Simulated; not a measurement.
# The cost of calculations on CoO

CoO has 2 atoms, and is taken here with a charge of +1 and with spin multiplicity 1. A run at the RPA@PBE/def2-TZVPP level (95 basis functions) took 47 s, on 1 thread of an AMD EPYC 7R13 (Zen 3).

Neighbour distances: Co–O 1.70 Å. Single points, run with an electronic-structure code. Settings: unrestricted.

| Method | Basis | Energy (hartree) | Correlation energy (hartree) | Wall time | Hardware | Notes |
| --- | --- | --- | --- | --- | --- | --- |
| PBE | def2-TZVPP (95 functions) | −1457.31975 | – | 33 s | 1 thread, AMD EPYC 7R13 (Zen 3) |  |
| B97M-V | def2-TZVPP (95 functions) | −1457.29740 | – | 1.8 min | 1 thread, AMD EPYC 7R13 (Zen 3) |  |
| r²SCAN | def2-TZVPP (95 functions) | −1457.57887 | – | 57 s | 1 thread, AMD EPYC 7R13 (Zen 3) |  |
| HF | def2-TZVPP (95 functions) | −1455.90735 | – | 53 s | 1 thread, AMD EPYC 7R13 (Zen 3) |  |
| B3LYP | def2-TZVPP (95 functions) | −1457.65405 | – | 44 s | 1 thread, AMD EPYC 7R13 (Zen 3) |  |
| PBE0 | def2-TZVPP (95 functions) | −1457.30298 | – | 25 s | 1 thread, AMD EPYC 7R13 (Zen 3) |  |
| ωB97M-V | def2-TZVPP (95 functions) | −1457.51039 | – | 80 s | 1 thread, AMD EPYC 7R13 (Zen 3) |  |
| B2PLYP | def2-TZVPP (95 functions) | −1457.28363 | – | 50 s | 1 thread, AMD EPYC 7R13 (Zen 3) | 10 frozen orbitals |
| B2PLYP | def2-QZVPP (157 functions) | −1457.32758 | – | 20 s | 1 × NVIDIA H100 + 2 threads, AMD EPYC 7R13 (Zen 3) | 10 frozen orbitals |
| MP2 | STO-3G (23 functions) | −1439.97324 | −0.00678 | 4.8 s | 1 thread, Intel Xeon Platinum 8488C (Sapphire Rapids) | 10 frozen orbitals |
| RPA@PBE | def2-TZVPP (95 functions) | −1456.61642 | −0.85794 | 47 s | 1 thread, AMD EPYC 7R13 (Zen 3) | 10 frozen orbitals |

No ratio to PBE/def2-TZVPP is drawn for the higher levels, because of different hardware or settings or searches for a lower state. ⟨S²⟩ of the unrestricted determinant reaches 3.98, against 0.00 for a pure spin state.

The RPA@PBE/def2-TZVPP run was launched with `dft run in.yaml --threads 1 --pin off --events-out ev --progress --plain --max-ram 3968MiB --backend cpu`.

Each time is the wall time of a single run on a host shared with other jobs, which makes it rough. Other jobs may have used the GPU too. The times of the program are those of a development build of December 2026. Unless noted, its times include a search for a lower state from other starts. The results hold for the settings shown, and need not be converged.
